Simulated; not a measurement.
# What r²SCANh and RPA@PBE cost for C2H8OSi

C2H8OSi has 12 atoms, and is taken here with a charge of +1 and with spin multiplicity 2. A run at the RPA@PBE/def2-TZVP level (178 basis functions) finished in 8.5 s, on 4 threads of an Arm Neoverse V1. Every run below took under a minute.

Neighbour distances include: Si–C 1.87 to 1.89 Å, C–O 1.43 Å, Si–H 1.49 Å, O–H 0.96 Å. Single points, run with an electronic-structure code. Each one ran with 4 threads of an Arm Neoverse V1.
- r²SCANh-D3(BJ) (6-31++G**, 124 functions; restricted open-shell): 24 s; energy −445.25096 hartree
- RPA@PBE (def2-TZVP, 178 functions; 8 frozen orbitals; unrestricted; density fitting): 8.5 s; energy −445.02646 hartree, correlation energy −1.17223 hartree

No cost ratio is given, since the runs differ in settings.

The RPA@PBE/def2-TZVP run was launched with `dft run in.yaml --threads 4 --pin off --events-out ev --progress --plain --max-ram 10444MiB`.

Each time is the wall time of a single run on a shared host, where other jobs can slow it. The times of the program are those of a development build of December 2026. Unless noted, its times include a search for a lower state from other starts. Results belong to these settings; their convergence is not shown here.
